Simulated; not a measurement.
# PN2H3: results and run times by method

PN2H3 (SMILES N.N#P) has 6 atoms, and is taken here as neutral and with spin multiplicity 1. A run at the r²SCAN-D4/def2-SVP level (61 basis functions) took 2.5 s, on 1 thread of an AMD EPYC (Zen 3).

Neighbour distances: P–N 1.46 Å, N–H 1.01 Å. No bond of normal length joins PN and NH3, which come within 2.95 Å. Single points, run with an electronic-structure code. Each run used 1 thread of an AMD EPYC (Zen 3).
- r²SCAN-D4 (def2-SVP, 61 functions; no search from other starts): 2.5 s; energy −452.32755 hartree
- HF (STO-3G, 22 functions): 0.54 s; energy −446.04304 hartree

No cost ratio is given, since the runs differ in settings.

The r²SCAN-D4/def2-SVP run was launched with `dft run input.yaml --threads 1 --pin off --max-ram 2610MiB --events-out events.jsonl --progress --plain --runs-dir runs`.

Times are wall-clock times, each measured once on a host shared with other jobs, which makes it rough. The times of the program are those of a development build of December 2026. Unless noted, its times include a search for a lower state from other starts. The results hold for the settings shown, and need not be converged.
